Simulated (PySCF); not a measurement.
# The cost of calculations on C7H16N2Si

C7H16N2Si (SMILES CC(C)C1=NN(C)CC1[SiH3]) has 26 atoms, and is taken here as neutral and with spin multiplicity 1. An NMR calculation at the PBE0/pcSseg-1 level (257 basis functions) needed 63 s in PySCF, on 1 thread of an Intel Xeon Platinum 8488C (Sapphire Rapids).

Neighbour distances include: Si–C 1.91 Å, N–N 1.37 Å, C–N 1.28 to 1.46 Å, C–C 1.50 to 1.53 Å. NMR calculations, computed with PySCF 2.14.0 (with in-house routines). Settings: pcSseg-1 (257 functions); density fitting. Each run used 1 thread of an Intel Xeon Platinum 8488C (Sapphire Rapids).

| Method | Mean C shielding (ppm) | Mean H shielding (ppm) | HOMO–LUMO gap (eV) | Wall time | Notes |
| --- | --- | --- | --- | --- | --- |
| PBE | 126.9 | 28.85 | 3.85 | 87 s |  |
| PBE0 | 131.7 | 28.92 | 5.94 | 63 s | continuum solvent, tetrahydrofuran |

No ratio is drawn from the two times, since the runs differ in settings.

Each time is the wall time of a single run on a shared host, where other jobs can slow it. Results belong to these settings; their convergence is not shown here.
